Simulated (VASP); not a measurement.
# Timings for Hf: PBE, r²SCAN and more

The system is a crystal of composition Hf. A run at the r²SCAN level (2 atoms, 6×6×6 k mesh) needed 50 s in VASP, with 1 MPI rank on an Intel Xeon Platinum 8481C (Sapphire Rapids).

Cell: 2 atoms, space group I4_1/amd, edges of 4.178 Å, angles of 97.4°, 97.4° and 137.8°, 22.85 Å³ per atom. Single points with forces and stress, run with VASP 6.6.1. Settings: a 6×6×6 k mesh; no spin polarisation.

| Method | Basis | Gap (eV) | Pressure (GPa) | Wall time | Hardware | Notes |
| --- | --- | --- | --- | --- | --- | --- |
| PBE | PAW (Hf_pv), 500 eV | none | 1.8 | 23 s | 1 MPI rank, Intel Xeon 6975P-C (Granite Rapids) | also fields on a grid |
| PBEsol | PAW (Hf_pv), 520 eV | none | −2.5 | 22 s | 1 MPI rank, Intel Xeon Platinum 8488C (Sapphire Rapids) | also fields on a grid |
| r²SCAN | PAW (Hf_pv), 550 eV | none | 0.1 | 50 s | 1 MPI rank, Intel Xeon Platinum 8481C (Sapphire Rapids) |  |

No ratio to PBE is drawn for r²SCAN, since the runs differ in hardware and settings. The time of r²SCAN includes a first step with PBE, which took 9.1 s.

Each step of the r²SCAN run was launched with `mpirun -np 1 vasp_std > vasp.out`.

Times are wall-clock times, each measured once on a shared host, where other jobs can slow it. The results hold for the settings shown, and need not be converged.
